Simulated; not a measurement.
The cost of calculations on Ta2W

The system is a crystal of composition Ta2W. A run at the r²SCAN level (3 atoms, 18×18×18 k mesh) finished in 3.1 min, on 1 thread of an Intel Xeon 6975P-C (Granite Rapids). Every run below took under five minutes.

Cell: 3 atoms, space group Fmmm, edges of 7.273, 7.076 and 2.847 Å, angles of 82.5°, 74.7° and 22.8°, 17.44 Å³ per atom. Single points with forces and stress, computed with an electronic-structure code. Settings: no spin polarisation. Each one ran with 1 thread of an Intel Xeon 6975P-C (Granite Rapids).

Method  Basis        k mesh    Gap (eV)  Pressure (GPa)  Largest force (eV/Å)  Wall time  Notes
LDA     PAW, 420 eV  18×18×18  none      −12.6           0.093                 1.7 min    also bands on a path, DOS, Bader charges, populations and fields on a grid
PBE     PAW, 420 eV  6×6×6     none      0.6             0.151                 1.7 s
r²SCAN  PAW, 500 eV  18×18×18  none      −3.2            0.063                 3.1 min    also bands on a path, DOS, Bader charges and populations

No ratio to PBE is drawn for r²SCAN, since the runs differ in settings.

The r²SCAN run was launched with:
    dft run input.yaml --threads 1 --pin off --max-ram 3072MiB --backend cpu --events-out ev --progress --plain --runs-dir out

Times are wall-clock times, each measured once on a host shared with other jobs, which makes it rough. The times of the program are those of a development build of December 2026. Results belong to these settings; their convergence is not shown here.
